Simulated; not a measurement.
The cost of calculations on InNHOClF

InNHOClF (SMILES O[N][In]([F])[Cl]) has 6 atoms, and is taken here as neutral and with spin multiplicity 2. A run at the r²SCAN-D4/def2-SVP level (91 basis functions) needed 2.1 s, on 2 threads of an Intel Xeon 6975P-C (Granite Rapids). Every run below took under ten seconds.

Neighbour distances include: In–Cl 2.31 Å, In–F 1.98 Å, In–N 2.15 Å, N–O 1.34 Å. Single points, computed with an electronic-structure code. Settings: unrestricted. Each one ran with 2 threads of an Intel Xeon 6975P-C (Granite Rapids).

Method     Basis                    Energy (hartree)  Wall time  Notes
r²SCAN-D4  def2-SVP (91 functions)  −880.33497        2.1 s      no search from other starts; core potential
HF         STO-3G (52 functions)    −6363.70624       1.1 s

No ratio is drawn from the two times, since the runs differ in settings.

The r²SCAN-D4/def2-SVP run was launched with:
    dft run input.yaml --threads 2 --pin off --max-ram 4350MiB --events-out events.jsonl --progress --plain --runs-dir runs

Each time is the wall time of a single run on a shared host, where other jobs can slow it. The program was a development build of December 2026, and later builds may differ in speed. Unless noted, its times include a search for a lower state from other starts. Results belong to these settings; their convergence is not shown here.
